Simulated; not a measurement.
# The cost of calculations on Si19PH30

Si19PH30 has 50 atoms, and is taken here as neutral and with spin multiplicity 2. A run at the MP2/def2-SVP level (510 basis functions) needed 6.5 s, on one NVIDIA H100 GPU and 4 threads of an AMD EPYC 7R13 (Zen 3), building on an earlier run.

Neighbour distances: Si–P 2.28 to 2.53 Å, Si–Si 2.35 to 2.37 Å, Si–H 1.50 to 1.52 Å. Single points, computed with an electronic-structure code. Settings: unrestricted; no search from other starts; started from an earlier run. Hardware for each run: one NVIDIA H100 GPU and 4 threads of an AMD EPYC 7R13 (Zen 3).

| Method | Basis | Energy (hartree) | Correlation energy (hartree) | Dipole (D) | Wall time | Notes |
| --- | --- | --- | --- | --- | --- | --- |
| PBE-D4 | def2-TZVP (920 functions) | −5857.17166 | – | 1.58 | 14 s | density fitting; also forces |
| revPBE-D4 | def2-TZVP (920 functions) | −5859.09665 | – | – | 8.5 s | density fitting |
| r²SCAN-D4 | def2-TZVP (920 functions) | −5859.59198 | – | – | 14 s | density fitting |
| PBE0-D4 | def2-TZVP (920 functions) | −5857.74859 | – | – | 25 s | density fitting |
| MP2 | def2-SVP (510 functions) | −5848.13212 | −2.00156 | – | 6.5 s | 100 frozen orbitals |

No ratio to PBE-D4/def2-TZVP is drawn for r²SCAN-D4/def2-TZVP, PBE0-D4/def2-TZVP or MP2/def2-SVP, since the runs differ in settings.

The MP2/def2-SVP run was launched with `dft run in.yaml --threads 4 --pin off --events-out ev --progress --plain --max-ram 41984MiB --backend cuda --devices 0, --max-vram 37GiB`.

Times are wall-clock times, each measured once on a shared host, where other jobs can slow it. Other jobs may have used the GPU too. The program was a development build of December 2026, and later builds may differ in speed. Results belong to these settings; their convergence is not shown here.
